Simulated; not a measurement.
# C6H4OS2 at 2 levels of theory: results, times and hardware

C6H4OS2 (SMILES Oc1csc2ccsc12) has 13 atoms, and is taken here as neutral and with spin multiplicity 3, which need not be its ground state. A run at the PBE0/def2-SVPD level (229 basis functions) took 30 s, on 4 threads of an Arm Neoverse V1. Every run below took under a minute.

Neighbour distances include: C–S 1.73 to 1.75 Å, C–O 1.35 Å, C–C 1.38 to 1.43 Å, O–H 0.97 Å. Single point, computed with an electronic-structure code. Settings: def2-SVPD (229 functions); unrestricted. PBE0 took 30 s on 4 threads of an Arm Neoverse V1. Result: energy −1101.44957 hartree.

Another geometry was used too. Neighbour distances include: C–S 1.73 to 1.74 Å, C–O 1.36 Å, C–C 1.36 to 1.42 Å, O–H 0.96 Å. Single point, run with an electronic-structure code. Settings: def2-SVP (154 functions); unrestricted; no search from other starts. r²SCAN-D4 took 7.5 s on 4 threads of an Arm Neoverse V1. Result: energy −1101.82764 hartree.

The PBE0/def2-SVPD run was launched with `dft run input.yaml --threads 4 --pin off --max-ram 7830MiB --events-out events.jsonl --progress --plain --runs-dir runs`.

Each time is the wall time of a single run on a shared host, where other jobs can slow it. The times of the program are those of a development build of December 2026. Unless noted, its times include a search for a lower state from other starts. The results hold for the settings shown, and need not be converged.
